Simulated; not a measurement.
# The cost of calculations on Pr2RuFeAs2O2

The system is a crystal of composition Pr2RuFeAs2O2. A run at the r²SCAN level (8 atoms, 4×4×2 k mesh) finished in 1.9 min, on 4 threads of an Intel Xeon at 2.5 GHz (Skylake/Cascade Lake). Every run below took under five minutes.

Cell: 8 atoms, space group P-4m2, edges of 4.021, 4.021 and 8.672 Å, angles of 90°, 17.53 Å³ per atom. Single points with forces and stress, run with an electronic-structure code. Settings: a 4×4×2 k mesh. Hardware for each run: 4 threads of an Intel Xeon at 2.5 GHz (Skylake/Cascade Lake).
- PBE+U (plane waves to 420 eV with PAW; U = 5.3 eV on Fe, 6 eV on Pr; no spin polarisation): 33 s; no gap, pressure −1.1 GPa, largest force 0.924 eV/Å
- PBEsol+U (plane waves to 420 eV with PAW; U = 5.3 eV on Fe, 6 eV on Pr; spin-polarised; also populations): 2.4 min; no gap, pressure 0.2 GPa, net moment 6.44 μB
- r²SCAN (plane waves to 500 eV with PAW; spin-polarised; also populations): 1.9 min; no gap, pressure −2.2 GPa, net moment 5.82 μB

No ratio to PBE+U is drawn for r²SCAN, since the runs differ in settings. The forces show that the atoms are well away from equilibrium.

The r²SCAN run was launched with `dft run input.yaml --threads 4 --pin off --max-ram 10240MiB --backend cpu --events-out ev --progress --plain --runs-dir out`.

Each time is the wall time of a single run on a shared host, where other jobs can slow it. The times of the program are those of a development build of December 2026. Some runs may not have reached the lowest state. The results hold for the settings shown, and need not be converged.
